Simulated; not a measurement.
# The cost of calculations on C2H4ClF

C2H4ClF has 8 atoms, and is taken here as neutral and with spin multiplicity 1. A run at the CCSD(T)/def2-TZVPP level (191 basis functions) took 65 s, on 2 threads of an Arm Neoverse V2. Every run below took under five minutes.

Neighbour distances: C–Cl 1.78 Å, C–F 1.38 Å, C–C 1.50 Å, C–H 1.09 to 1.10 Å. The geometry need not be a minimum. Single points, computed with an electronic-structure code. Each one ran with 2 threads of an Arm Neoverse V2.

| Method | Basis | Energy (hartree) | Correlation energy (hartree) | HOMO–LUMO gap (eV) | Wall time | Notes |
| --- | --- | --- | --- | --- | --- | --- |
| LDA | def2-TZVPP (191 functions) | −635.88058 | – | – | 1.0 s |  |
| PBE-D4 | def2-TZVPP (191 functions) | −638.35888 | – | – | 1.7 s |  |
| B97M-V | def2-TZVPP (191 functions) | −638.58969 | – | – | 8.5 s |  |
| r²SCAN-D4 | def2-TZVPP (191 functions) | −638.62507 | – | – | 3.6 s |  |
| HF | STO-3G (28 functions) | −629.74743 | – | – | 0.10 s |  |
| B3LYP-D4 | def2-TZVPP (191 functions) | −638.77279 | – | – | 2.5 s |  |
| PBE0-D4 | def2-TZVPP (191 functions) | −638.40713 | – | 9.32 | 2.3 s |  |
| ωB97M-V | def2-TZVPP (191 functions) | −638.65500 | – | – | 7.5 s |  |
| PBE-QIDH | def2-TZVPP (191 functions) | −638.29705 | – | – | 4.6 s | 8 frozen orbitals |
| MP2 | def2-QZVPP (361 functions) | −637.95449 | −0.84887 | – | 16 s | 8 frozen orbitals |
| RPA@PBE | def2-TZVPP (191 functions) | −638.29997 | −1.25953 | – | 4.4 s | 8 frozen orbitals |
| CCSD(T) | def2-TZVPP (191 functions) | −637.93453 | −0.84979 | – | 65 s | 8 frozen orbitals |

With matching settings and hardware, PBE-QIDH/def2-TZVPP took about 2.7 times as long as PBE-D4/def2-TZVPP, RPA@PBE/def2-TZVPP about 2.6 times and CCSD(T)/def2-TZVPP about 38 times. No ratio to PBE-D4/def2-TZVPP is drawn for MP2/def2-QZVPP, since the runs differ in settings.

The CCSD(T)/def2-TZVPP run was launched with `dft run in.yaml --threads 2 --pin off --events-out ev --progress --plain --max-ram 4352MiB`.

Times are wall-clock times, each measured once on a host shared with other jobs, which makes it rough. The times of the program are those of a development build of December 2026. Unless noted, its times include a search for a lower state from other starts. The results hold for the settings shown, and need not be converged.
